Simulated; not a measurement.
How long does B3LYP take for SbH3S2?

SbH3S2 (SMILES S[S][SbH2]) has 6 atoms, and is taken here as neutral and with spin multiplicity 1. A geometry optimisation at the B3LYP-D4/def2-TZVP level (142 basis functions) needed 3.6 min, on 1 thread of an Arm Neoverse V2. Every run below took under five minutes.

Neighbour distances at the start: Sb–S 2.50 Å, S–S 2.10 Å, Sb–H 1.74 Å, S–H 1.37 Å. Geometry optimisations, run with an electronic-structure code. Settings: def2-TZVP (142 functions); core potential. Each one ran with 1 thread of an Arm Neoverse V2.

Method    Energy (hartree)  Dipole (D)  Wall time
HF        −1036.09673       2.00        57 s
B3LYP-D4  −1038.60482       1.75        3.6 min

No ratio is drawn from the two times, because of possibly different numbers of steps.

The B3LYP-D4 run was launched with:
    dft run input.yaml --threads 1 --pin off --max-ram 2560MiB --backend cpu --events-out ev --progress --plain --runs-dir out

Each time is the wall time of a single run on a shared host, where other jobs can slow it. The times of the program are those of a development build of December 2026. Unless noted, its times include a search for a lower state from other starts. The results hold for the settings shown, and need not be converged.
